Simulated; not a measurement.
# Ca2AsI: results and run times by method

The system is a crystal of composition Ca2AsI. A relaxation of cell and atoms at the r²SCAN+rVV10 level (4 atoms, 6×6×4 k mesh) finished in 5.2 min, on 2 threads of an Intel Xeon at 2.5 GHz (Skylake/Cascade Lake). Every run below took under ten minutes.

Starting cell: 4 atoms, space group P-4m2, edges of 4.759, 4.759 and 7.059 Å, angles of 90°, 39.96 Å³ per atom. Relaxation of cell and atoms, computed with an electronic-structure code. Settings: plane waves to 500 eV with PAW; a 6×6×4 k mesh; no spin polarisation. r²SCAN+rVV10 took 5.2 min on 2 threads of an Intel Xeon at 2.5 GHz (Skylake/Cascade Lake). Result: relaxed volume 40.46 Å³/atom, gap 1.24 eV.

Starting cell: 4 atoms, space group P-4m2, edges of 4.441, 4.441 and 6.272 Å, angles of 90°, 30.93 Å³ per atom. Relaxation of cell and atoms, computed with an electronic-structure code. Settings: plane waves to 420 eV with PAW; a 3×3×3 k mesh; no spin polarisation. PBE took 18 s on 1 thread of an Arm Neoverse V2. Result: relaxed volume 41.43 Å³/atom, gap 1.18 eV.

The r²SCAN+rVV10 run was launched with `dft run input.yaml --threads 2 --pin off --max-ram 2211MiB --backend cpu --events-out ev --progress --plain --runs-dir out`.

Each time is the wall time of a single run on a host shared with other jobs, which makes it rough. The times of the program are those of a development build of December 2026. Gaps are read on the k mesh, which can miss the band edges. Results belong to these settings; their convergence is not shown here.
